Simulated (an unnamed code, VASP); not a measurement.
# NbAlF3: results and run times by method

The system is a crystal of composition NbAlF3. A run at the r²SCAN level (10 atoms, 12×12×4 k mesh) finished in 40 s in the unnamed code, on 1 thread of an AMD EPYC 9R45 (Zen 5).

Starting cell: 10 atoms, space group Cmcm, edges of 5.673, 5.673 and 8.454 Å, angles of 90°, 90° and 152.1°, 12.74 Å³ per atom. Relaxation of cell and atoms, computed with VASP 6.6.1. Settings: plane waves to 600 eV with PAW (Al, F, Nb_sv); a 6×6×2 k mesh; no spin polarisation; PBE. Result: relaxed volume 12.85 Å³/atom, no gap.

Another cell: 10 atoms, space group Cmcm, edges of 5.903, 5.903 and 8.503 Å, angles of 90°, 90° and 153.4°, 13.27 Å³ per atom. Single point with forces and stress, run with the unnamed code. Settings: plane waves to 500 eV with PAW; a 12×12×4 k mesh; no spin polarisation. r²SCAN took 40 s on 1 thread of an AMD EPYC 9R45 (Zen 5). Result: no gap, pressure −3.4 GPa, largest force 0.439 eV/Å.

The r²SCAN run was launched with `dft run input.yaml --threads 1 --pin off --max-ram 2560MiB --backend cpu --events-out ev --progress --plain --runs-dir out`.

Each time is the wall time of a single run on a host shared with other jobs, which makes it rough. The unnamed code was a development build of December 2026, and later builds may differ in speed. The results hold for the settings shown, and need not be converged.
